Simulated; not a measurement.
# BPNH5F2 at 2 levels of theory: results, times and hardware

BPNH5F2 has 10 atoms, and is taken here as neutral and with spin multiplicity 1. A geometry optimisation at the BHLYP/def2-mTZVP level (113 basis functions) needed 25 s, on 4 threads of an Arm Neoverse V2. Every run below took under a minute.

Neighbour distances at the start: B–P 1.92 Å, B–F 1.31 Å, P–H 1.41 Å, N–H 1.01 to 1.03 Å. No bond of normal length joins BPH2F2 and NH3, which come within 2.16 Å. Geometry optimisation, computed with an electronic-structure code. Settings: def2-mTZVP (113 functions). BHLYP took 25 s on 4 threads of an Arm Neoverse V2. Result: energy −623.78222 hartree, dipole 6.76 D.

Neighbour distances at the start: B–P 1.92 Å, B–F 1.33 Å, P–H 1.43 to 1.44 Å, N–H 1.03 to 1.04 Å. No bond of normal length joins BPH2F2 and NH3, which come within 2.12 Å. Geometry optimisation, run with an electronic-structure code. Settings: def2-SVP (99 functions). PBE took 25 s on 2 threads of an Intel Xeon 6975P-C (Granite Rapids). Result: energy −623.00584 hartree, dipole 6.54 D.

The BHLYP/def2-mTZVP run was launched with `dft run input.yaml --threads 4 --pin off --max-ram 5120MiB --backend cpu --events-out ev --progress --plain --runs-dir out`.

Times are wall-clock times, each measured once on a shared host, where other jobs can slow it. The program was a development build of December 2026, and later builds may differ in speed. Unless noted, its times include a search for a lower state from other starts. Results belong to these settings; their convergence is not shown here.
